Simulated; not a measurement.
# Timings for CH2F2Sn: r²SCAN, CCSD(T) and more

CH2F2Sn (SMILES F[CH](F)[SnH]) has 6 atoms, and is taken here as neutral and with spin multiplicity 1. A run at the CCSD(T)/def2-TZVP level (155 basis functions) took 3.1 min, on 1 thread of an Intel Xeon at 2.5 GHz (Skylake/Cascade Lake). Every run below took under five minutes.

Neighbour distances: Sn–C 2.34 Å, C–F 1.37 to 1.38 Å, Sn–H 1.81 Å, C–H 1.10 Å. Single points, computed with an electronic-structure code. Each one ran with 1 thread of an Intel Xeon at 2.5 GHz (Skylake/Cascade Lake).
- r²SCAN-D4 (def2-SVP, 78 functions; no search from other starts; core potential): 3.9 s; energy −453.01978 hartree
- HF (STO-3G, 44 functions): 2.1 s; energy −6197.86814 hartree

No ratio is drawn from the two times, since the runs differ in settings.

Another geometry was used too. Neighbour distances: Sn–C 2.27 Å, C–F 1.36 to 1.39 Å, Sn–H 1.79 Å, C–H 1.10 Å. Single point, run with an electronic-structure code. Settings: def2-TZVP (155 functions); core potential. CCSD(T) (7 frozen orbitals) took 3.1 min on 1 thread of an Intel Xeon at 2.5 GHz (Skylake/Cascade Lake). Result: energy −452.31697 hartree, correlation energy −1.00342 hartree.

The CCSD(T)/def2-TZVP run was launched with `dft run input.yaml --threads 1 --pin off --max-ram 2610MiB --events-out events.jsonl --progress --plain --runs-dir runs`.

Each time is the wall time of a single run on a shared host, where other jobs can slow it. The program was a development build of December 2026, and later builds may differ in speed. Unless noted, its times include a search for a lower state from other starts. Results belong to these settings; their convergence is not shown here.
